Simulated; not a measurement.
# SrW3Se2: results and run times by method

The system is a crystal of composition SrW3Se2. A run at the r²SCAN level (6 atoms, 10×10×4 k mesh) finished in 16 s, on 1 thread of an AMD EPYC 9R45 (Zen 5). Every run below took under five minutes.

Cell: 6 atoms, space group P4/mmm, edges of 3.242, 3.242 and 10.856 Å, angles of 90°, 19.01 Å³ per atom. Single points with forces and stress, computed with an electronic-structure code. Settings: a 10×10×4 k mesh; no spin polarisation. Each one ran with 1 thread of an AMD EPYC 9R45 (Zen 5).

| Method | Basis | Gap (eV) | Pressure (GPa) | Largest force (eV/Å) | Wall time | Notes |
| --- | --- | --- | --- | --- | --- | --- |
| PBE | PAW, 420 eV | none | 0.0 | 0.006 | 68 s | also bands on a path, DOS, Bader charges, populations and fields on a grid |
| r²SCAN | PAW, 500 eV | none | −2.1 | 0.269 | 16 s |  |

No ratio is drawn from the two times, since the runs differ in settings.

The r²SCAN run was launched with `dft run input.yaml --threads 1 --pin off --max-ram 2560MiB --backend cpu --events-out ev --progress --plain --runs-dir out`.

Times are wall-clock times, each measured once on a host shared with other jobs, which makes it rough. The program was a development build of December 2026, and later builds may differ in speed. The results hold for the settings shown, and need not be converged.
